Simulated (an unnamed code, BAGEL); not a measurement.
# The cost of calculations on CH6GaSi

CH6GaSi (SMILES [CH3][Ga][SiH3]) has 9 atoms, and is taken here as neutral and with spin multiplicity 4, which need not be its ground state. A run at the PBE0/def2-TZVPD level (188 basis functions) finished in 5.1 s in the unnamed code, on 2 threads of an Intel Xeon 6975P-C (Granite Rapids).

Neighbour distances: Ga–Si 2.45 Å, Ga–C 1.99 Å, Si–H 1.50 Å, C–H 1.10 Å. Single point, computed with the unnamed code. Settings: def2-TZVPD (188 functions); unrestricted. PBE0 took 5.1 s on 2 threads of an Intel Xeon 6975P-C (Granite Rapids). Result: energy −2255.48543 hartree.

Another geometry was used too. Neighbour distances: Ga–Si 2.45 Å, Ga–C 1.99 Å, Si–H 1.49 Å, C–H 1.09 Å. Single point, run with BAGEL 1.2.2. Settings: cc-pVDZ (89 functions); unrestricted; density fitting with qzvpp-jkfit. HF took 7.5 s on 1 thread of an Intel Xeon Platinum 8375C (Ice Lake). Result: energy −2253.35417 hartree, dipole 1.82 D.

The PBE0/def2-TZVPD run was launched with `dft run input.yaml --threads 2 --pin off --max-ram 4350MiB --events-out events.jsonl --progress --plain --runs-dir runs`.

Times are wall-clock times, each measured once on a host shared with other jobs, which makes it rough. The unnamed code was a development build of December 2026, and later builds may differ in speed. Unless noted, its times include a search for a lower state from other starts. Results belong to these settings; their convergence is not shown here.
